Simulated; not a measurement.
# The cost of calculations on Al2H2OF

Al2H2OF has 6 atoms, and is taken here with a charge of −1 and with spin multiplicity 1. A run at the CCSD(T)/def2-TZVPPD level (210 basis functions) took 73 s, on 2 threads of an Arm Neoverse V2. Every run below took under five minutes.

Neighbour distances include: Al–Al 2.93 Å, Al–F 1.74 Å, Al–O 1.75 Å, Al–H 1.66 Å. Single points, run with an electronic-structure code. Settings: def2-TZVPPD (210 functions). Each one ran with 2 threads of an Arm Neoverse V2.

| Method | Energy (hartree) | Correlation energy (hartree) | HOMO–LUMO gap (eV) | Wall time | Notes |
| --- | --- | --- | --- | --- | --- |
| PBE-D4 | −660.92584 | – | – | 2.7 s |  |
| r²SCAN-D4 | −661.22941 | – | – | 7.5 s |  |
| B3LYP-D4 | −661.42430 | – | – | 3.8 s |  |
| PBE0-D4 | −660.96168 | – | 2.50 | 3.5 s |  |
| ωB97M-V | −661.28623 | – | – | 13 s |  |
| CCSD(T) | −660.21983 | −0.70838 | – | 73 s | 12 frozen orbitals |

At the same numerical settings on the same kind of machine, r²SCAN-D4 took about 2.8 times as long as PBE-D4, ωB97M-V about 4.7 times and CCSD(T) about 27 times.

The CCSD(T) run was launched with `dft run in.yaml --threads 2 --pin off --events-out ev --progress --plain --max-ram 4352MiB`.

Times are wall-clock times, each measured once on a shared host, where other jobs can slow it. The times of the program are those of a development build of December 2026. Unless noted, its times include a search for a lower state from other starts. The results hold for the settings shown, and need not be converged.
